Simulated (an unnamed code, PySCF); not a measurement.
# Timings for C5H9FSe: r²SCAN and more

C5H9FSe (SMILES CC1C[Se]C1(C)F) has 16 atoms, and is taken here as neutral and with spin multiplicity 1.

Neighbour distances: C–Se 1.98 to 2.01 Å, C–F 1.37 Å, C–C 1.51 to 1.54 Å, C–H 1.09 Å. Single points, computed with the unnamed code. Hardware for each run: 4 threads of an Arm Neoverse V1.

| Method | Basis | Energy (hartree) | Wall time | Notes |
| --- | --- | --- | --- | --- |
| r²SCAN-D4 | def2-SVP (161 functions) | −2696.65154 | 3.3 s | no search from other starts |
| HF | STO-3G (57 functions) | −2663.87989 | 0.32 s |  |

No ratio is drawn from the two times, since the runs differ in settings.

Another geometry was used too. Neighbour distances: C–Se 1.98 to 2.02 Å, C–F 1.37 Å, C–C 1.51 to 1.54 Å, C–H 1.09 Å. TDDFT calculation with polarisability and fields on a grid, computed with PySCF 2.14.0 (with in-house routines). Settings: def2-SVPD (236 functions); density fitting; PBE0 (6 singlets and 2 triplets). Result: lowest singlet excitation 3.88 eV, HOMO–LUMO gap 5.55 eV.

The r²SCAN-D4/def2-SVP run was launched with `dft run input.yaml --threads 4 --pin off --max-ram 7830MiB --events-out events.jsonl --progress --plain --runs-dir runs`.

Times are wall-clock times, each measured once on a host shared with other jobs, which makes it rough. The times of the unnamed code are those of a development build of December 2026. Unless noted, its times include a search for a lower state from other starts. The results hold for the settings shown, and need not be converged.
